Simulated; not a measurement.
How long does PBE0 take for C4H4O2S?

C4H4O2S (SMILES O=C=CSCC=O) has 11 atoms, and is taken here as neutral and with spin multiplicity 3, which need not be its ground state. A run at the PBE0/def2-SVPD level (185 basis functions) finished in 13 s, on 2 threads of an Arm Neoverse V2. Every run below took under a minute.

Neighbour distances: C–S 1.77 to 1.86 Å, C–O 1.17 to 1.22 Å, C–C 1.33 to 1.51 Å, C–H 1.10 to 1.13 Å. Single point, computed with an electronic-structure code. Settings: def2-SVPD (185 functions); unrestricted. PBE0 took 13 s on 2 threads of an Arm Neoverse V2. Result: energy −702.48440 hartree.

Another geometry was used too. Neighbour distances: C–S 1.78 to 1.85 Å, C–O 1.16 to 1.20 Å, C–C 1.30 to 1.49 Å, C–H 1.07 to 1.11 Å. Single point, run with an electronic-structure code. Settings: def2-SVP (122 functions); unrestricted; no search from other starts. r²SCAN-D4 took 6.0 s on 2 threads of an Arm Neoverse V2. Result: energy −702.75054 hartree.

The PBE0/def2-SVPD run was launched with:
    dft run input.yaml --threads 2 --pin off --max-ram 5220MiB --events-out events.jsonl --progress --plain --runs-dir runs

Each time is the wall time of a single run on a host shared with other jobs, which makes it rough. The program was a development build of December 2026, and later builds may differ in speed. Unless noted, its times include a search for a lower state from other starts. Results belong to these settings; their convergence is not shown here.
